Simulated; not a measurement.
# Timings for GaSi30C32: PBEsol and HSE06

The system is a supercell of composition GaSi30C32 with a charge of −1 per cell. A run at the HSE06 level (63 atoms, 1×1×1 shifted k mesh) needed 12 s, on one NVIDIA H100 GPU and 4 threads of an AMD EPYC 7R13 (Zen 3). Every run below took under a minute.

Cell: 63 atoms, edges of 8.714 Å, angles of 90°, 10.50 Å³ per atom. Single point with forces, populations and analysis of states, computed with an electronic-structure code. Settings: plane waves to 420 eV with PAW; a 1×1×1 shifted k mesh; no spin polarisation; symmetry off. HSE06 took 12 s on one NVIDIA H100 GPU and 4 threads of an AMD EPYC 7R13 (Zen 3). Result: largest force 0.284 eV/Å.

At one k point in this cell, the results of HSE06 may be off.

Starting cell: 63 atoms, edges of 8.714 Å, angles of 90°, 10.50 Å³ per atom. Its atoms' positions may differ from those above. Relaxation of the atoms, computed with an electronic-structure code. Further output: populations and fields on a grid. Settings: plane waves to 420 eV with PAW; a 1×1×1 shifted k mesh; no spin polarisation; symmetry off. PBEsol took 4.6 s on one NVIDIA H100 GPU and 4 threads of an AMD EPYC 7R13 (Zen 3). Result: gap 0.17 eV.

The HSE06 run was launched with `dft run in.yaml --threads 4 --pin off --max-ram 42750MiB --runs-dir r --events-out ev --progress --plain --backend cuda --devices 0, --max-vram 37GiB`.

Each time is the wall time of a single run on a host shared with other jobs, which makes it rough. Other jobs may have used the GPU too. The times of the program are those of a development build of December 2026. Gaps lie between the cell's highest filled and lowest empty level on the k mesh. The 1×1×1 mesh is coarse, and a denser one would cost more. Results belong to these settings; their convergence is not shown here.
